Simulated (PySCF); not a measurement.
# The cost of calculations on C6H12O2

C6H12O2 (SMILES CCCOC(=O)CC) has 20 atoms, and is taken here as neutral and with spin multiplicity 1. An NMR calculation at the PBE0/pcSseg-1 level (196 basis functions) needed 23 s in PySCF, on 1 thread of an Arm Neoverse V2. Every run below took under a minute.

Neighbour distances: C–O 1.20 to 1.43 Å, C–C 1.51 to 1.53 Å, C–H 1.09 to 1.10 Å. NMR calculations with field gradients, computed with PySCF 2.14.0 (with in-house routines). Settings: pcSseg-1 (196 functions); density fitting. Each run used 1 thread of an Arm Neoverse V2.
- B97-2 (continuum solvent, chloroform): 24 s; mean C shielding 130.8 ppm, mean H shielding 29.86 ppm, HOMO–LUMO gap 8.01 eV
- PBE0: 23 s; mean C shielding 131.5 ppm, mean H shielding 29.81 ppm, HOMO–LUMO gap 8.28 eV

No ratio is drawn from the two times, since the runs differ in settings.

Times are wall-clock times, each measured once on a shared host, where other jobs can slow it. Results belong to these settings; their convergence is not shown here.
